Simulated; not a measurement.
# Timings for TaGaO4: PBE and r²SCAN

The system is a crystal of composition TaGaO4. A relaxation of cell and atoms at the r²SCAN+rVV10 level (6 atoms, 6×6×6 k mesh) needed 14 s, on 2 threads of an Intel Xeon 6975P-C (Granite Rapids). Every run below took under a minute.

Starting cell: 6 atoms, space group F-43m, edges of 4.364 Å, angles of 60°, 9.79 Å³ per atom. Relaxation of cell and atoms, run with an electronic-structure code. Settings: plane waves to 500 eV with PAW; a 6×6×6 k mesh; no spin polarisation. r²SCAN+rVV10 took 14 s on 2 threads of an Intel Xeon 6975P-C (Granite Rapids). Result: relaxed volume 9.86 Å³/atom, no gap.

Starting cell: 6 atoms, space group F-43m, edges of 4.428 Å, angles of 60°, 10.23 Å³ per atom. Relaxation of cell and atoms, run with an electronic-structure code. Further output: fields on a grid. Settings: plane waves to 420 eV with PAW; a 10×10×10 k mesh; no spin polarisation. PBE took 19 s on 1 thread of an Intel Xeon 6975P-C (Granite Rapids). Result: relaxed volume 10.24 Å³/atom, no gap.

The r²SCAN+rVV10 run was launched with `dft run input.yaml --threads 2 --pin off --max-ram 2211MiB --backend cpu --events-out ev --progress --plain --runs-dir out`.

Times are wall-clock times, each measured once on a host shared with other jobs, which makes it rough. The times of the program are those of a development build of December 2026. The results hold for the settings shown, and need not be converged.
